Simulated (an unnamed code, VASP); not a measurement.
# Cs2LiI3: PBEsol and r²SCAN

The system is a crystal of composition Cs2LiI3. A relaxation of cell and atoms at the r²SCAN+rVV10 level (6 atoms, 4×4×4 k mesh) finished in 61 s in the unnamed code, on 2 threads of an Arm Neoverse V2.

Starting cell: 6 atoms, space group R-3m, edges of 6.478 Å, angles of 79.3°, 43.22 Å³ per atom. Relaxation of cell and atoms, computed with the unnamed code. Further output: fields on a grid. Settings: plane waves to 500 eV with PAW; a 4×4×4 k mesh; no spin polarisation. r²SCAN+rVV10 took 61 s on 2 threads of an Arm Neoverse V2. Result: relaxed volume 44.03 Å³/atom, gap 3.34 eV.

The cell is the same as at the start above. Single point with forces and stress, computed with VASP 6.6.1. Settings: plane waves to 750 eV with PAW (Cs_sv, I, Li_sv); a 4×4×4 k mesh; no spin polarisation; PBEsol. Result: gap 2.79 eV, pressure 0.1 GPa, largest force 0.009 eV/Å.

The r²SCAN+rVV10 run was launched with `dft run input.yaml --threads 2 --pin off --max-ram 2211MiB --backend cpu --events-out ev --progress --plain --runs-dir out`.

Each time is the wall time of a single run on a host shared with other jobs, which makes it rough. The times of the unnamed code are those of a development build of December 2026. Gaps are read on the k mesh, which can miss the band edges. The results hold for the settings shown, and need not be converged.
